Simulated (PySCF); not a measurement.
C4H10O2Si: results and run times by method

C4H10O2Si (SMILES C=C(C)[Si](C)(O)O) has 17 atoms, and is taken here as neutral and with spin multiplicity 1. A TDDFT calculation at the PBE0/def2-SVPD level (230 basis functions) took 49 s in PySCF, on 1 thread of an Arm Neoverse V1. Every run below took under a minute.

Neighbour distances include: Si–O 1.64 Å, Si–C 1.89 to 1.90 Å, C–C 1.33 to 1.50 Å, O–H 0.95 Å. TDDFT calculations with polarisability, run with PySCF 2.14.0 (with in-house routines). Settings: density fitting. Each run used 1 thread of an Arm Neoverse V1.

Method  Basis                      Lowest singlet excitation (eV)  HOMO–LUMO gap (eV)  Wall time  Notes
B97-D   IGLO-II (227 functions)    6.02                            5.39                38 s       1 singlet and 5 triplets; Tamm–Dancoff
PBE0    def2-SVPD (230 functions)  6.50                            7.40                49 s       6 singlets and 2 triplets

No cost ratio is given, since the runs differ in settings.

Each time is the wall time of a single run on a host shared with other jobs, which makes it rough. Results belong to these settings; their convergence is not shown here.
